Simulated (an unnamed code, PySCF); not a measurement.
How long does CCSD(T) take for C5H8?

C5H8 has 13 atoms, and is taken here with a charge of +1 and with spin multiplicity 2.

Neighbour distances: C–C 1.33 to 1.50 Å, C–H 1.08 to 1.09 Å. Single points, run with PySCF 2.14.0. Settings: unrestricted. Hardware for each run: 1 thread of an Arm Neoverse N1.

Method   Basis                  Energy (hartree)  Correlation energy (hartree)  Wall time  Notes
PBE      6-31G* (86 functions)  −194.71784        –                             77 s
SVWN5    6-31G* (86 functions)  −193.12625        –                             49 s
TPSS     6-31G* (86 functions)  −195.03722        –                             3.1 min
r²SCAN   6-31G* (86 functions)  −194.86481        –                             3.3 min
HF       3-21G (61 functions)   −192.60940        –                             1.8 s
B3LYP    6-31G* (86 functions)  −195.00072        –                             88 s
M06-2X   6-31G* (86 functions)  −194.88472        –                             3.1 min
PBE0     6-31G* (86 functions)  −194.74928        –                             83 s
B2PLYP   6-31G* (86 functions)  −194.74802        –                             90 s       5 frozen orbitals
CCSD(T)  6-31G* (86 functions)  −194.35608        −0.66401                      6.5 min    5 frozen orbitals

At the same numerical settings on the same kind of machine, PBE0/6-31G* took about 1.1 times as long as PBE/6-31G*, B2PLYP/6-31G* about 1.2 times and CCSD(T)/6-31G* about 5.0 times.

Another geometry was used too. Neighbour distances: C–C 1.33 to 1.49 Å, C–H 1.08 to 1.10 Å. Single points, computed with the unnamed code. Settings: def2-SVP (110 functions); unrestricted. Each one ran with 1 thread of an Arm Neoverse V2.

Method   Energy (hartree)  Correlation energy (hartree)  Notes
PBE      −194.58443        –
r²SCAN   −194.73064        –
HF       −193.55440        –
PBE0     −194.61488        –
MP2      −194.17845        −0.62405                      5 frozen orbitals
CCSD(T)  −194.26714        −0.71274                      5 frozen orbitals

No ratio to PBE is drawn for the higher levels, because of different settings or searches for a lower state. MP2 gives 88 % of the correlation energy of CCSD(T).

The CCSD(T)/def2-SVP run was launched with:
    dft run molecule.yaml --threads 1 --pin off --max-ram 3480MiB --events-out events.jsonl --progress --plain --runs-dir runs

Each time is the wall time of a single run on a shared host, where other jobs can slow it. Results belong to these settings; their convergence is not shown here.
